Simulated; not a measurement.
# Timings for Si2OI: HF and r²SCAN

Si2OI has 4 atoms, and is taken here with a charge of −1 and with spin multiplicity 3, which need not be its ground state. A run at the r²SCAN-D4/def2-SVPD level (106 basis functions) finished in 15 s, on 1 thread of an AMD EPYC (Zen 3). Every run below took under a minute.

Neighbour distances: Si–Si 2.18 Å, Si–O 1.54 Å. No bond of normal length joins I and Si2O, which come within 3.58 Å. Single points, computed with an electronic-structure code. Settings: unrestricted. Each one ran with 1 thread of an AMD EPYC (Zen 3).

| Method | Basis | Energy (hartree) | Wall time | Notes |
| --- | --- | --- | --- | --- |
| r²SCAN-D4 | def2-SVPD (106 functions) | −951.75594 | 15 s | no search from other starts; core potential |
| HF | STO-3G (50 functions) | −7495.49145 | 31 s |  |

No cost ratio is given, since the runs differ in settings. ⟨S²⟩ of the unrestricted determinant reaches 2.34, against 2.00 for a pure spin state. A busy host probably lengthened the run of HF/STO-3G.

The r²SCAN-D4/def2-SVPD run was launched with `dft run input.yaml --threads 1 --pin off --max-ram 2610MiB --events-out events.jsonl --progress --plain --runs-dir runs`.

Each time is the wall time of a single run on a host shared with other jobs, which makes it rough. The times of the program are those of a development build of December 2026. Unless noted, its times include a search for a lower state from other starts. Results belong to these settings; their convergence is not shown here.
